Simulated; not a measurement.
# What r²SCAN and CCSD(T) cost for C6H4O2

C6H4O2 (SMILES C#CC1=CC(=O)OC1) has 12 atoms, and is taken here as neutral and with spin multiplicity 1. A run at the CCSD(T)/def2-SVP level (132 basis functions) finished in 20 s, on 4 threads of an Arm Neoverse V1. Every run below took under a minute.

Neighbour distances: C–O 1.20 to 1.41 Å, C–C 1.21 to 1.52 Å, C–H 1.07 to 1.10 Å. Single points, run with an electronic-structure code. Hardware for each run: 4 threads of an Arm Neoverse V1.

| Method | Basis | Energy (hartree) | Correlation energy (hartree) | Wall time | Notes |
| --- | --- | --- | --- | --- | --- |
| MP2 | def2-TZVPP (304 functions) | −380.71527 | −1.37563 | 6.9 s | 8 frozen orbitals |
| CCSD(T) | def2-SVP (132 functions) | −380.09983 | −1.20009 | 20 s | 8 frozen orbitals |

No cost ratio is given, since the runs differ in settings.

Another geometry was used too. Neighbour distances: C–O 1.20 to 1.41 Å, C–C 1.20 to 1.50 Å, C–H 1.05 to 1.10 Å. Single point, computed with an electronic-structure code. Settings: def2-SVP (132 functions); no search from other starts. r²SCAN-D4 took 1.7 s on 4 threads of an Arm Neoverse V1. Result: energy −380.92369 hartree.

The CCSD(T)/def2-SVP run was launched with `dft run input.yaml --threads 4 --pin off --max-ram 7830MiB --events-out events.jsonl --progress --plain --runs-dir runs`.

Times are wall-clock times, each measured once on a shared host, where other jobs can slow it. The program was a development build of December 2026, and later builds may differ in speed. Unless noted, its times include a search for a lower state from other starts. The results hold for the settings shown, and need not be converged.
